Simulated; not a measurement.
# Timings for Si2NH7O2: HF and r²SCAN

Si2NH7O2 (SMILES O[SiH](O)N[SiH3]) has 12 atoms, and is taken here as neutral and with spin multiplicity 3, which need not be its ground state. A run at the r²SCAN-D4/def2-SVP level (113 basis functions) finished in 5.4 s, on 2 threads of an Intel Xeon at 2.7 GHz. Every run below took under five minutes.

Neighbour distances include: Si–O 1.62 to 1.63 Å, Si–N 1.73 Å, Si–H 1.46 to 1.47 Å, O–H 0.95 Å. Single point, run with an electronic-structure code. Settings: def2-SVP (113 functions); unrestricted; no search from other starts. r²SCAN-D4 took 5.4 s on 2 threads of an Intel Xeon at 2.7 GHz. Result: energy −787.79620 hartree.

Another geometry was used too. Neighbour distances include: Si–O 1.64 Å, Si–N 1.71 to 1.73 Å, Si–H 1.48 to 1.49 Å, O–H 0.96 Å. Single point with forces, run with an electronic-structure code. Settings: aug-pcseg-2 (399 functions); restricted open-shell. HF took 2.8 min on 4 threads of an AMD EPYC 7R13 (Zen 3). Result: energy −786.17906 hartree, dipole 6.99 D.

The r²SCAN-D4/def2-SVP run was launched with `dft run input.yaml --threads 2 --pin off --max-ram 5220MiB --events-out events.jsonl --progress --plain --runs-dir runs`.

Times are wall-clock times, each measured once on a shared host, where other jobs can slow it. The times of the program are those of a development build of December 2026. Unless noted, its times include a search for a lower state from other starts. Results belong to these settings; their convergence is not shown here.
